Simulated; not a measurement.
# The cost of calculations on MgGa27As27

The system is a supercell of composition MgGa27As27 with a charge of +2 per cell. A run at the HSE06 level (55 atoms, 1×1×1 shifted k mesh) needed 31 s, on one NVIDIA H100 GPU and 2 threads of an AMD EPYC 7R13 (Zen 3), building on an earlier run. Every run below took under a minute.

Cell: 55 atoms, edges of 12.017 Å, angles of 60°, 22.31 Å³ per atom. Single points with forces, run with an electronic-structure code. Settings: no spin polarisation. Hardware for each run: one NVIDIA H100 GPU and 2 threads of an AMD EPYC 7R13 (Zen 3).

| Method | Basis | k mesh | Gap (eV) | Largest force (eV/Å) | Wall time | Notes |
| --- | --- | --- | --- | --- | --- | --- |
| PBE | PAW (an earlier set), 420 eV | 2×2×2 shifted | 1.04 | 0.025 | 15 s | started from an earlier run; also populations and analysis of states |
| r²SCAN | PAW (an earlier set), 500 eV | 2×2×2 shifted | 1.41 | 0.174 | 5.5 s |  |
| HSE06 | PAW (an earlier set), 420 eV | 1×1×1 shifted | – | 0.209 | 31 s | started from an earlier run; also populations and analysis of states |

No ratio to PBE is drawn for r²SCAN or HSE06, since the runs differ in settings. At one k point in this cell, the results of HSE06 may be off.

Times are wall-clock times, each measured once on a shared host, where other jobs can slow it. Other jobs may have used the GPU too. The times of the program are those of a development build of December 2026. Gaps lie between the cell's highest filled and lowest empty level on the k mesh. Results belong to these settings; their convergence is not shown here.
